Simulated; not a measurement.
# What r²SCAN and CCSD(T) cost for C5H5GeNS

C5H5GeNS (SMILES C#Cc1ncs[c]1[GeH3]) has 13 atoms, and is taken here as neutral and with spin multiplicity 1. A run at the CCSD(T)/def2-SVP level (159 basis functions) needed 85 s, on 2 threads of an Arm Neoverse V2.

Neighbour distances include: Ge–C 1.94 Å, C–S 1.72 to 1.73 Å, C–N 1.29 to 1.37 Å, C–C 1.21 to 1.43 Å. Single points, computed with an electronic-structure code. Hardware for each run: 2 threads of an Arm Neoverse V2.

| Method | Basis | Energy (hartree) | Correlation energy (hartree) | Wall time | Notes |
| --- | --- | --- | --- | --- | --- |
| MP2 | def2-TZVPP (346 functions) | −2721.01180 | −1.40294 | 20 s | 20 frozen orbitals |
| CCSD(T) | def2-SVP (159 functions) | −2720.17855 | −1.25139 | 85 s | 20 frozen orbitals |

No cost ratio is given, since the runs differ in settings.

Another geometry was used too. Neighbour distances include: Ge–C 1.93 Å, C–S 1.72 to 1.74 Å, C–N 1.28 to 1.36 Å, C–C 1.20 to 1.41 Å. Single point, run with an electronic-structure code. Settings: def2-SVP (159 functions); no search from other starts. r²SCAN-D4 took 3.9 s on 2 threads of an Arm Neoverse V2. Result: energy −2722.65711 hartree, HOMO–LUMO gap 4.07 eV.

The CCSD(T)/def2-SVP run was launched with `dft run input.yaml --threads 2 --pin off --max-ram 5220MiB --events-out events.jsonl --progress --plain --runs-dir runs`.

Each time is the wall time of a single run on a shared host, where other jobs can slow it. The times of the program are those of a development build of December 2026. Unless noted, its times include a search for a lower state from other starts. The results hold for the settings shown, and need not be converged.
